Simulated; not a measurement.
# Timings for C10H26AlN: PBE and PBE0

C10H26AlN has 38 atoms, and is taken here with a charge of −1 and with spin multiplicity 2. A run at the PBE0-D4/def2-SVP level (302 basis functions) took 27 s, on 4 threads of an Intel Xeon 6975P-C (Granite Rapids).

Neighbour distances include: Al–N 2.10 Å, Al–C 2.01 Å, C–N 1.51 Å, C–C 1.53 to 1.54 Å. Single points, computed with an electronic-structure code. Settings: def2-SVP (302 functions); unrestricted; no search from other starts. Each one ran with 4 threads of an Intel Xeon 6975P-C (Granite Rapids).
- PBE-D4 (started from an earlier run): 8.5 s; energy −692.73186 hartree
- PBE0-D4: 27 s; energy −692.84127 hartree

No cost ratio is given, since the runs differ in settings. The highest filled level lies above zero in at least one run, where the extra charge is then held only by the finite basis.

The PBE0-D4 run was launched with `dft run in.yaml --threads 4 --pin off --events-out ev --progress --plain --max-ram 6963MiB`.

Times are wall-clock times, each measured once on a shared host, where other jobs can slow it. The program was a development build of December 2026, and later builds may differ in speed. Results belong to these settings; their convergence is not shown here.
